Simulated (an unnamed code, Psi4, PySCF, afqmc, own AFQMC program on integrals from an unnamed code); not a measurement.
# The cost of calculations on H3S

H3S has 4 atoms, and is taken here with a charge of +1 and with spin multiplicity 1. A run at the CCSD(T)/def2-QZVPP level (160 basis functions) needed 11 s in the unnamed code, on 1 thread of an Arm Neoverse V1.

Neighbour distances: S–H 1.36 Å. The geometry need not be a minimum. Single points, run with the unnamed code.

| Method | Basis | Energy (hartree) | Correlation energy (hartree) | HOMO–LUMO gap (eV) | Wall time | Hardware | Notes |
| --- | --- | --- | --- | --- | --- | --- | --- |
| PBE | 6-31G (19 functions) | −399.41783 | – | 8.90 | 0.21 s | 1 thread, AMD EPYC 9B14 |  |
| B97M-V | 6-31G (19 functions) | −399.49220 | – | – | 0.66 s | 1 thread, AMD EPYC 9B14 |  |
| r²SCAN | 6-31G (19 functions) | −399.56269 | – | – | 0.42 s | 1 thread, AMD EPYC 9B14 |  |
| HF | 6-31G (19 functions) | −398.87580 | – | 18.44 | 0.09 s | 1 thread, AMD EPYC 9B14 |  |
| B3LYP | 6-31G (19 functions) | −399.61278 | – | – | 0.21 s | 1 thread, AMD EPYC 9B14 |  |
| PBE0 | 6-31G (19 functions) | −399.44793 | – | 11.37 | 0.21 s | 1 thread, AMD EPYC 9B14 |  |
| ωB97M-V | 6-31G (19 functions) | −399.55560 | – | 15.77 | 0.69 s | 1 thread, AMD EPYC 9B14 |  |
| B2PLYP | 6-31G (19 functions) | −399.41328 | – | – | 0.27 s | 1 thread, AMD EPYC 9B14 | 5 frozen orbitals |
| MP2 | 6-31++G** (41 functions) | −399.09292 | −0.14057 | – | 0.24 s | 1 thread, AMD EPYC 9B14 | 5 frozen orbitals; also forces |
| RPA@PBE | 6-31G (19 functions) | −399.00530 | −0.13528 | – | 0.27 s | 1 thread, AMD EPYC 9B14 | 5 frozen orbitals |
| MRCISD+Q(2,2) | 6-31G (19 functions) | −398.96219 | – | – | 0.21 s | 1 thread, AMD EPYC 9B14 | frozen core |
| SC-NEVPT2(2,2) | 6-31G (19 functions) | −398.94590 | – | – | 0.12 s | 1 thread, AMD EPYC 9B14 | frozen core |
| CCSD(T) | 6-31G (19 functions) | −398.96164 | −0.08584 | – | 0.15 s | 1 thread, AMD EPYC 9B14 | 5 frozen orbitals |
| CCSD(T) | def2-QZVPP (160 functions) | −399.23697 | −0.23587 | – | 11 s | 1 thread, Arm Neoverse V1 | 5 frozen orbitals |
| BCCD(T) | 6-31G (19 functions) | −398.96164 | −0.08584 | – | 0.18 s | 1 thread, AMD EPYC 9B14 | 5 frozen orbitals |
| CCSDT | def2-SVPD (51 functions) | −399.03687 | −0.18432 | – | 6.5 s | 1 thread, AMD EPYC | 5 frozen orbitals; no search from other starts |
| CCSDT(Q) | 6-31G (19 functions) | −398.96182 | −0.08602 | – | 0.36 s | 1 thread, AMD EPYC 9B14 | 5 frozen orbitals |
| CCSDTQ | 6-31G (19 functions) | −398.96183 | −0.08602 | – | 1.3 s | 1 thread, AMD EPYC 9B14 | 5 frozen orbitals |
| full CI | 6-31G (19 functions) | −398.96183 | – | – | 0.96 s | 1 thread, AMD EPYC 9B14 | 5 frozen orbitals |

No ratio to PBE/6-31G is drawn for the higher levels, because of different hardware or settings or a very short run. CCSDTQ/6-31G lies 0.19 millihartree below CCSD(T)/6-31G.

Another geometry was used too. Neighbour distances: S–H 1.36 to 1.52 Å. Single point, computed with afqmc (an in-house AFQMC program). Settings: cc-pVDZ (33 functions); 8 correlated electrons; integrals made beforehand. AFQMC/HF (phaseless, with the HF trial state; statistical error 1.43 millihartree) result: energy −399.03377 hartree.

Neighbour distances: S–H 1.36 Å. Single points, computed with PySCF 2.14.0. Settings: SBKJC (14 functions); core potential. Each one ran with 1 thread of an Arm Neoverse V2.

| Method | Energy (hartree) | Correlation energy (hartree) | HOMO–LUMO gap (eV) |
| --- | --- | --- | --- |
| PBE | −11.55343 | – | 9.05 |
| r²SCAN | −11.56021 | – | 9.78 |
| B3LYP | −11.56154 | – | 10.98 |
| B2PLYP | −11.47162 | – | – |
| MP2 | −11.35399 | −0.05688 | – |
| CISD | −11.37103 | −0.07392 | – |
| CCSD(T) | −11.37383 | −0.07672 | – |
| CCSDT | −11.37393 | −0.07682 | – |

No ratio to PBE is drawn for the higher levels, because of a very short run.

The geometry is the same as just above. Single points, computed with Psi4 1.11.

| Method | Basis | Energy (hartree) | Correlation energy (hartree) | HOMO–LUMO gap (eV) | Notes |
| --- | --- | --- | --- | --- | --- |
| MVS | 6-311++G** (51 functions) | −400.61679 | – | 9.87 | sfX2C; density fitting |
| B3LYP | def2-TZVPPD (102 functions) | −399.70695 | – | 10.55 | also forces |
| MP2 | def2-TZVP (55 functions) | −399.16449 | −0.17669 | – | 5 frozen orbitals |

No ratio to MVS/6-311++G** is drawn for B3LYP/def2-TZVPPD or MP2/def2-TZVP, since the runs differ in hardware or settings.

The CCSD(T)/def2-QZVPP run was launched with `dft run in.yaml --threads 1 --pin off --events-out ev --progress --plain --max-ram 2393MiB`.

Times are wall-clock times, each measured once on a shared host, where other jobs can slow it. The times of the unnamed code are those of a development build of December 2026. Unless noted, its times include a search for a lower state from other starts. Results belong to these settings; their convergence is not shown here.
